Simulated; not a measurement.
# C2H6Se2: results and run times by method

C2H6Se2 has 10 atoms, and is taken here as neutral and with spin multiplicity 3, which need not be its ground state. A run at the PBE0-D4/def2-TZVP level (194 basis functions) finished in 2.8 s, on 4 threads of an AMD EPYC 9R45 (Zen 5). Every run below took under ten seconds.

Neighbour distances: Se–Se 2.32 Å, C–Se 1.96 Å, C–H 1.10 Å. Single points, run with an electronic-structure code. Settings: def2-TZVP (194 functions); unrestricted; no search from other starts. Each one ran with 4 threads of an AMD EPYC 9R45 (Zen 5).

| Method | Energy (hartree) | Wall time | Notes |
| --- | --- | --- | --- |
| PBE-D4 | −4882.03397 | 1.2 s | started from an earlier run |
| r²SCAN-D4 | −4882.78397 | 2.8 s | started from an earlier run |
| PBE0-D4 | −4882.19292 | 2.8 s |  |

No ratio to PBE-D4 is drawn for r²SCAN-D4 or PBE0-D4, because of different settings or a start from an earlier run.

The PBE0-D4 run was launched with `dft run in.yaml --threads 4 --pin off --events-out ev --progress --plain --max-ram 3916MiB`.

Each time is the wall time of a single run on a host shared with other jobs, which makes it rough. The program was a development build of December 2026, and later builds may differ in speed. The results hold for the settings shown, and need not be converged.
